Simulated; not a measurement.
Timings for Sr6Se5: PBE, r²SCAN and more

Sr6Se5 has 11 atoms, and is taken here with a charge of +1 and with spin multiplicity 2. A run at the r²SCAN-D4/def2-SVP level (298 basis functions) took 1.8 min, on 4 threads of an Arm Neoverse V2, building on an earlier run. Every run below took under five minutes.

Neighbour distances: Sr–Sr 3.72 to 4.31 Å, Sr–Se 2.87 to 3.32 Å. Single points, run with an electronic-structure code. Settings: def2-SVP (298 functions); unrestricted; no search from other starts; core potential; started from an earlier run. Each one ran with 4 threads of an Arm Neoverse V2.

Method     Energy (hartree)  Wall time  Notes
PBE-D4     −12189.35547      39 s
revPBE-D4  −12190.30974      40 s       also forces
r²SCAN-D4  −12191.23302      1.8 min

No ratio to PBE-D4 is drawn for r²SCAN-D4, because of a start from an earlier run.

The r²SCAN-D4 run was launched with:
    dft run in.yaml --threads 4 --pin off --events-out ev --progress --plain --max-ram 6963MiB

Times are wall-clock times, each measured once on a shared host, where other jobs can slow it. The program was a development build of December 2026, and later builds may differ in speed. The results hold for the settings shown, and need not be converged.
